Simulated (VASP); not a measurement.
# NaMoSe at 2 levels of theory: results, times and hardware

The system is a crystal of composition NaMoSe. A run at the PBE0 level (6 atoms, 3×3×1 k mesh) took 3.2 min in VASP, with 1 MPI rank on an Intel Xeon Platinum 8488C (Sapphire Rapids).

Cell: 6 atoms, space group P4/nmm, edges of 3.670, 3.670 and 8.155 Å, angles of 90°, 18.30 Å³ per atom. Single points with forces and stress, computed with VASP 6.6.1. Settings: no spin polarisation.
- PBE (plane waves to 500 eV with PAW (Mo_sv, Na_pv, Se); 9×9×4 mesh): 4.7 min with 1 MPI rank on an Intel Xeon Platinum 8481C (Sapphire Rapids); no gap, pressure −0.5 GPa, largest force 3.637 eV/Å
- PBE0 (plane waves to 400 eV with PAW (Mo_sv, Na_pv, Se); 3×3×1 mesh): 3.2 min with 1 MPI rank on an Intel Xeon Platinum 8488C (Sapphire Rapids); gap 0.96 eV, pressure −4.8 GPa, largest force 4.552 eV/Å

No cost ratio is given, since the runs differ in hardware and settings. The forces show that the atoms are well away from equilibrium. The time of PBE0 includes a first step with PBE, which took 8.4 s. A busy host probably lengthened the runs of PBE and PBE0.

Each step of the PBE0 run was launched with `mpirun -np 1 vasp_std > vasp.out`.

Each time is the wall time of a single run on a shared host, where other jobs can slow it. Gaps are read on the k mesh, which can miss the band edges. The 3×3×1 mesh is coarse, and a denser one would cost more. Results belong to these settings; their convergence is not shown here.
